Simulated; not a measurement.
What HF and r²SCAN cost for MgAlSiH5O

MgAlSiH5O has 9 atoms, and is taken here as neutral and with spin multiplicity 1. A run at the r²SCAN-D4/def2-SVP level (93 basis functions) needed 1.8 s, on 2 threads of an Arm Neoverse V2. Every run below took under ten seconds.

Neighbour distances include: Mg–Si 2.59 Å, Mg–Al 2.73 Å, Si–O 1.59 Å, Al–O 1.75 Å. Single points, run with an electronic-structure code. Each run used 2 threads of an Arm Neoverse V2.

Method     Basis                    Energy (hartree)  Wall time  Notes
r²SCAN-D4  def2-SVP (93 functions)  −809.82460        1.8 s      no search from other starts
HF         STO-3G (37 functions)    −798.45750        0.12 s

No ratio is drawn from the two times, since the runs differ in settings.

The r²SCAN-D4/def2-SVP run was launched with:
    dft run input.yaml --threads 2 --pin off --max-ram 4350MiB --events-out events.jsonl --progress --plain --runs-dir runs

Times are wall-clock times, each measured once on a shared host, where other jobs can slow it. The times of the program are those of a development build of December 2026. Unless noted, its times include a search for a lower state from other starts. Results belong to these settings; their convergence is not shown here.
